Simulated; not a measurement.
# Timings for CH2BNa: PBE, CCSD(T) and more

CH2BNa (SMILES C=[B][Na]) has 5 atoms, and is taken here as neutral and with spin multiplicity 1. A run at the CCSD(T)/def2-TZVPP level (122 basis functions) needed 8.0 s, on 2 threads of an Arm Neoverse V1. Every run below took under ten seconds.

Neighbour distances: Na–B 2.42 Å, B–C 1.40 Å, C–H 1.09 Å. Single points, computed with an electronic-structure code. Settings: def2-TZVPP (122 functions). Hardware for each run: 2 threads of an Arm Neoverse V1.
- PBE-D4: 1.1 s; energy −226.17185 hartree
- r²SCAN-D4: 2.3 s; energy −226.30793 hartree
- B3LYP-D4: 2.4 s; energy −226.41107 hartree
- PBE0-D4: 1.3 s; energy −226.19450 hartree, HOMO–LUMO gap 3.54 eV
- ωB97M-V: 4.4 s; energy −226.33695 hartree
- CCSD(T) (3 frozen orbitals): 8.0 s; energy −225.97420 hartree, correlation energy −0.47115 hartree

With matching settings and hardware, r²SCAN-D4 took about 2.2 times as long as PBE-D4, ωB97M-V about 4.2 times and CCSD(T) about 7.6 times. No ratio to PBE-D4 is drawn for B3LYP-D4, because of possibly different loads on the hosts.

The CCSD(T) run was launched with `dft run in.yaml --threads 2 --pin off --events-out ev --progress --plain --max-ram 4352MiB`.

Each time is the wall time of a single run on a shared host, where other jobs can slow it. The program was a development build of December 2026, and later builds may differ in speed. Unless noted, its times include a search for a lower state from other starts. Results belong to these settings; their convergence is not shown here.
